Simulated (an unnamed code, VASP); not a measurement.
# Na5InO4 at 2 levels of theory: results, times and hardware

The system is a crystal of composition Na5InO4. A run at the r²SCAN level (20 atoms, 3×3×4 k mesh) needed 18 min in VASP, with 1 MPI rank on an Intel Xeon Platinum 8488C (Sapphire Rapids).

Starting cell: 20 atoms, space group Pmmn, edges of 7.356, 7.557 and 5.444 Å, angles of 90°, 15.13 Å³ per atom. Relaxation of the atoms, run with the unnamed code. Further output: populations and field gradients. Settings: plane waves to 420 eV with PAW; a 3×3×4 k mesh; no spin polarisation. PBE result: gap 1.91 eV.

Cell: 20 atoms, space group Pmmn, edges of 7.356, 7.557 and 5.444 Å, angles of 90°, 15.13 Å³ per atom. Single point with forces, stress and field gradients, run with VASP 6.6.1. Settings: plane waves to 580 eV with PAW (In_d, Na_pv, O); a 3×3×4 k mesh; no spin polarisation. r²SCAN took 18 min with 1 MPI rank on an Intel Xeon Platinum 8488C (Sapphire Rapids). Result: gap 2.36 eV, pressure −0.3 GPa, largest force 0.176 eV/Å.

The time of r²SCAN includes a first step with PBE, which took 5.5 min.

Each step of the r²SCAN run was launched with `mpirun -np 1 vasp_std > vasp.out`.

Each time is the wall time of a single run on a host shared with other jobs, which makes it rough. Gaps are read on the k mesh, which can miss the band edges. The results hold for the settings shown, and need not be converged.
